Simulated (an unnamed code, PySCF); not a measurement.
# Timings for C3H3ClO: r²SCAN, MP2 and more

C3H3ClO (SMILES C=C(Cl)C=O) has 8 atoms, and is taken here as neutral and with spin multiplicity 1. A run at the MP2/def2-TZVPP level (208 basis functions) took 3.6 s in the unnamed code, on 2 threads of an Intel Xeon Platinum 8375C (Ice Lake).

Neighbour distances: C–Cl 1.73 Å, C–O 1.20 Å, C–C 1.34 to 1.49 Å, C–H 1.09 to 1.12 Å. Single points, computed with the unnamed code. Each run used 2 threads of an Intel Xeon Platinum 8375C (Ice Lake).

| Method | Basis | Energy (hartree) | Correlation energy (hartree) | Wall time | Notes |
| --- | --- | --- | --- | --- | --- |
| MP2 | def2-TZVPP (208 functions) | −650.65422 | −0.89114 | 3.6 s | 9 frozen orbitals |
| CCSD(T) | def2-SVP (89 functions) | −650.14983 | −0.76850 | 3.9 s | 9 frozen orbitals |

No cost ratio is given, since the runs differ in settings.

Another geometry was used too. Neighbour distances: C–Cl 1.72 Å, C–O 1.20 Å, C–C 1.33 to 1.48 Å, C–H 1.08 to 1.11 Å. NMR calculation, computed with PySCF 2.14.0 (with in-house routines). Settings: pcSseg-2 (229 functions); density fitting; PBE0. Result: mean C shielding 20.5 ppm, mean H shielding 23.94 ppm, HOMO–LUMO gap 5.76 eV.

Another geometry was used too. Neighbour distances: C–Cl 1.73 Å, C–O 1.20 Å, C–C 1.33 to 1.48 Å, C–H 1.08 to 1.10 Å. Single point, computed with the unnamed code. Settings: def2-SVP (89 functions); no search from other starts. r²SCAN-D4 took 0.99 s on 2 threads of an Intel Xeon Platinum 8375C (Ice Lake). Result: energy −651.08499 hartree, HOMO–LUMO gap 3.54 eV.

The MP2/def2-TZVPP run was launched with `dft run input.yaml --threads 2 --pin off --max-ram 5220MiB --events-out events.jsonl --progress --plain --runs-dir runs`.

Each time is the wall time of a single run on a host shared with other jobs, which makes it rough. The unnamed code was a development build of December 2026, and later builds may differ in speed. Unless noted, its times include a search for a lower state from other starts. Results belong to these settings; their convergence is not shown here.
